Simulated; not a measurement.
SrGeTe2 at 3 levels of theory: results, times and hardware

The system is a crystal of composition SrGeTe2. A run at the HSE06 level (4 atoms, 4×4×4 k mesh) needed 2.0 min, on 4 threads of an Arm Neoverse V1.

Cell: 4 atoms, space group C2/m, edges of 7.899, 7.899 and 7.877 Å, angles of 33.3°, 33.3° and 34.1°, 33.48 Å³ per atom. Single points with forces, stress and bands on a path, computed with an electronic-structure code. Settings: no spin polarisation. Each one ran with 4 threads of an Arm Neoverse V1.

Method  Basis        k mesh  Gap (eV)  Pressure (GPa)  Largest force (eV/Å)  Wall time
PBE     PAW, 420 eV  6×6×6   1.38      −0.8            0.008                 6.3 s
r²SCAN  PAW, 500 eV  6×6×6   1.65      −1.2            0.000                 13 s
HSE06   PAW, 420 eV  4×4×4   2.03      −1.6            0.029                 2.0 min

No ratio to PBE is drawn for r²SCAN or HSE06, since the runs differ in settings.

The HSE06 run was launched with:
    dft run input.yaml --threads 4 --pin off --max-ram 3686MiB --backend cpu --events-out ev --progress --plain --runs-dir out

Times are wall-clock times, each measured once on a shared host, where other jobs can slow it. The program was a development build of December 2026, and later builds may differ in speed. Gaps are read on the k mesh, which can miss the band edges. The results hold for the settings shown, and need not be converged.
